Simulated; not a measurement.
# Timings for C4H13BO: r²SCANh and PBE0

C4H13BO has 19 atoms, and is taken here with a charge of +1 and with spin multiplicity 2. A run at the PBE0/def2-SVPD level (227 basis functions) took 43 s, on 2 threads of an Arm Neoverse V1. Every run below took under a minute.

Neighbour distances include: C–O 1.42 Å, B–O 1.77 Å, B–C 1.60 to 1.61 Å, O–H 0.97 Å. Single point, run with an electronic-structure code. Settings: def2-SVPD (227 functions); unrestricted. PBE0 took 43 s on 2 threads of an Arm Neoverse V1. Result: energy −259.48987 hartree.

Another geometry was used too. Neighbour distances include: C–O 1.50 Å, B–O 1.86 Å, B–C 1.68 Å, O–H 1.01 Å. The geometry need not be a minimum. Single point with forces, computed with an electronic-structure code. Settings: def2-mTZVP (158 functions); unrestricted. r²SCANh-D3(BJ) took 24 s on 4 threads of an Arm Neoverse V1. Result: energy −259.85847 hartree.

The PBE0/def2-SVPD run was launched with `dft run input.yaml --threads 2 --pin off --max-ram 6090MiB --events-out events.jsonl --progress --plain --runs-dir runs`.

Each time is the wall time of a single run on a host shared with other jobs, which makes it rough. The program was a development build of December 2026, and later builds may differ in speed. Unless noted, its times include a search for a lower state from other starts. Results belong to these settings; their convergence is not shown here.
